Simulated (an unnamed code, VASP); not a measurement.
The cost of calculations on TiSeS

The system is a slab of composition TiSeS. A run at the HSE06 level (3 atoms, 6×6×1 k mesh) took 80 s in the unnamed code, on 4 threads of an Arm Neoverse V1.

Cell: 3 atoms, edges of 3.422, 3.422 and 30.786 Å, angles of 90°, 90° and 120°. Single points with forces and stress, run with the unnamed code. Settings: no spin polarisation. Each one ran with 4 threads of an Arm Neoverse V1.

Method   Basis        k mesh   Gap (eV)  Largest force (eV/Å)  Wall time  Notes
PBE      PAW, 420 eV  6×6×1    0.66      0.271                 1.9 s
r²SCAN   PAW, 500 eV  12×12×1  0.94      0.002                 13 s       also bands on a path
HSE06    PAW, 420 eV  6×6×1    1.48      0.257                 80 s
LC-ωPBE  PAW, 420 eV  6×6×1    6.12      0.870                 1.9 min
PBE0     PAW, 420 eV  6×6×1    2.18      0.279                 2.3 min    also bands on a path

At the same numerical settings on the same kind of machine, HSE06 took about 43 times as long as PBE. No ratio to PBE is drawn for r²SCAN, LC-ωPBE or PBE0, because of different settings or possibly different loads on the hosts. The gap is 0.82 eV wider with HSE06 than with PBE.

The cell is the same as above. Single points with forces and stress, run with VASP 6.6.1. Settings: no spin polarisation.

Method  Basis                       k mesh   Gap (eV)  Largest force (eV/Å)
PBE     PAW (S, Se, Ti_sv), 400 eV  12×12×1  0.64      0.315
r²SCAN  PAW (S, Se, Ti_sv), 440 eV  12×12×1  0.94      0.035
PBE0    PAW (S, Se, Ti_sv), 400 eV  6×6×1    2.20      0.297

The starting cell is the same as above. Relaxation of the atoms and part of the cell, computed with the unnamed code. Settings: plane waves to 420 eV with PAW; a 6×6×1 k mesh; no spin polarisation. HSE06 took 6.8 min on 4 threads of an Arm Neoverse V1. Result: gap 1.50 eV.

Another structure of this composition, at the start: 3 atoms, edges of 3.463, 3.463 and 30.302 Å, angles of 90°, 90° and 120°. Relaxations of the atoms and part of the cell, computed with the unnamed code. Settings: a 12×12×1 k mesh; no spin polarisation. Hardware for each run: 4 threads of an AMD EPYC 9R45 (Zen 5).

Method  Basis        Gap (eV)  Wall time  Notes
PBEsol  PAW, 420 eV  none      7.0 s      also fields on a grid
r²SCAN  PAW, 500 eV  none      13 s

No cost ratio is given, since the runs differ in settings.

The HSE06 (single point) run was launched with:
    dft run input.yaml --threads 4 --pin off --max-ram 4608MiB --backend cpu --events-out ev --progress --plain --runs-dir out

Each time is the wall time of a single run on a shared host, where other jobs can slow it. The times of the unnamed code are those of a development build of December 2026. Gaps lie between the cell's highest filled and lowest empty level on the k mesh. The results hold for the settings shown, and need not be converged.
